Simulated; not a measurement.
# What r²SCAN and CCSD(T) cost for AlGeHF3

AlGeHF3 has 6 atoms, and is taken here with a charge of +1 and with spin multiplicity 1. A run at the CCSD(T)/def2-SVP level (97 basis functions) took 5.1 s, on 2 threads of an Intel Xeon 6975P-C (Granite Rapids). Every run below took under ten seconds.

Neighbour distances: Ge–F 1.73 to 2.05 Å, Al–F 1.64 to 1.78 Å, Al–H 1.54 Å. Single points, run with an electronic-structure code. Each one ran with 2 threads of an Intel Xeon 6975P-C (Granite Rapids).

| Method | Basis | Energy (hartree) | Correlation energy (hartree) | HOMO–LUMO gap (eV) | Wall time | Notes |
| --- | --- | --- | --- | --- | --- | --- |
| PBE0 | def2-TZVPD (226 functions) | −2618.95114 | – | 6.64 | 6.3 s | also forces |
| MP2 | def2-TZVPP (197 functions) | −2617.30172 | −1.03531 | – | 3.3 s | 17 frozen orbitals |
| CCSD(T) | def2-SVP (97 functions) | −2616.37317 | −0.84187 | – | 5.1 s | 17 frozen orbitals |

No ratio to PBE0/def2-TZVPD is drawn for MP2/def2-TZVPP or CCSD(T)/def2-SVP, since the runs differ in settings.

Another geometry was used too. Neighbour distances: Ge–F 1.73 to 2.18 Å, Al–F 1.62 to 1.78 Å, Al–H 1.48 Å. Single point, computed with an electronic-structure code. Settings: def2-SVP (97 functions); no search from other starts. r²SCAN-D4 took 1.4 s on 2 threads of an Intel Xeon 6975P-C (Granite Rapids). Result: energy −2618.72451 hartree, HOMO–LUMO gap 4.62 eV.

The CCSD(T)/def2-SVP run was launched with `dft run input.yaml --threads 2 --pin off --max-ram 4350MiB --events-out events.jsonl --progress --plain --runs-dir runs`.

Each time is the wall time of a single run on a shared host, where other jobs can slow it. The times of the program are those of a development build of December 2026. Unless noted, its times include a search for a lower state from other starts. The results hold for the settings shown, and need not be converged.
